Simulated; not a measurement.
Timings for C2H5AlCaO: HF and r²SCAN

C2H5AlCaO has 10 atoms, and is taken here as neutral and with spin multiplicity 1. A run at the r²SCAN-D4/def2-SVP level (109 basis functions) needed 2.6 s, on 2 threads of an Arm Neoverse V2. Every run below took under ten seconds.

Neighbour distances include: Ca–Al 2.67 Å, Al–O 1.69 Å, C–O 1.33 Å, C–C 1.32 Å. Single points, run with an electronic-structure code. Each run used 2 threads of an Arm Neoverse V2.

Method     Basis                     Energy (hartree)  Wall time  Notes
r²SCAN-D4  def2-SVP (109 functions)  −1073.97922       2.6 s      no search from other starts
HF         STO-3G (42 functions)     −1060.47474       0.18 s

No ratio is drawn from the two times, since the runs differ in settings.

The r²SCAN-D4/def2-SVP run was launched with:
    dft run input.yaml --threads 2 --pin off --max-ram 4350MiB --events-out events.jsonl --progress --plain --runs-dir runs

Each time is the wall time of a single run on a host shared with other jobs, which makes it rough. The program was a development build of December 2026, and later builds may differ in speed. Unless noted, its times include a search for a lower state from other starts. Results belong to these settings; their convergence is not shown here.
